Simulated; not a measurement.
# CH6AlGaSi: results and run times by method

CH6AlGaSi has 10 atoms, and is taken here as neutral and with spin multiplicity 1. A run at the r²SCAN-D4/def2-SVP level (112 basis functions) finished in 2.3 s, on 2 threads of an Arm Neoverse V1. Every run below took under ten seconds.

Neighbour distances include: Ga–Al 2.72 Å, Al–Si 2.40 Å, Si–C 1.77 Å, Si–H 1.51 Å. Single points, run with an electronic-structure code. Hardware for each run: 2 threads of an Arm Neoverse V1.

| Method | Basis | Energy (hartree) | Wall time | Notes |
| --- | --- | --- | --- | --- |
| r²SCAN-D4 | def2-SVP (112 functions) | −2497.88944 | 2.3 s | no search from other starts |
| HF | STO-3G (47 functions) | −2466.14672 | 1.2 s |  |

No ratio is drawn from the two times, since the runs differ in settings.

The r²SCAN-D4/def2-SVP run was launched with `dft run input.yaml --threads 2 --pin off --max-ram 4350MiB --events-out events.jsonl --progress --plain --runs-dir runs`.

Each time is the wall time of a single run on a shared host, where other jobs can slow it. The times of the program are those of a development build of December 2026. Unless noted, its times include a search for a lower state from other starts. Results belong to these settings; their convergence is not shown here.
